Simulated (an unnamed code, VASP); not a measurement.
# NaGeBr5: results and run times by method

The system is a crystal of composition NaGeBr5. A relaxation of cell and atoms at the r²SCAN+rVV10 level (7 atoms, 6×6×6 k mesh) finished in 1.7 min in the unnamed code, on 4 threads of an Arm Neoverse V2.

Starting cell: 7 atoms, space group Immm, edges of 7.815 Å, angles of 144.4°, 107.9° and 83°, 36.71 Å³ per atom. Relaxation of cell and atoms, computed with the unnamed code. Settings: plane waves to 500 eV with PAW; a 6×6×6 k mesh; no spin polarisation. r²SCAN+rVV10 took 1.7 min on 4 threads of an Arm Neoverse V2. Result: relaxed volume 34.60 Å³/atom, gap 0.05 eV.

The cell is the same as at the start above. Single point with forces and stress, computed with VASP 6.6.1. Settings: plane waves to 500 eV with PAW (Br, Ge_d, Na_pv); a 6×6×6 k mesh; no spin polarisation; PBEsol. Result: no gap, pressure 0.0 GPa.

The r²SCAN+rVV10 run was launched with `dft run input.yaml --threads 4 --pin off --max-ram 4608MiB --backend cpu --events-out ev --progress --plain --runs-dir out`.

Each time is the wall time of a single run on a host shared with other jobs, which makes it rough. The times of the unnamed code are those of a development build of December 2026. Gaps are read on the k mesh, which can miss the band edges. Results belong to these settings; their convergence is not shown here.
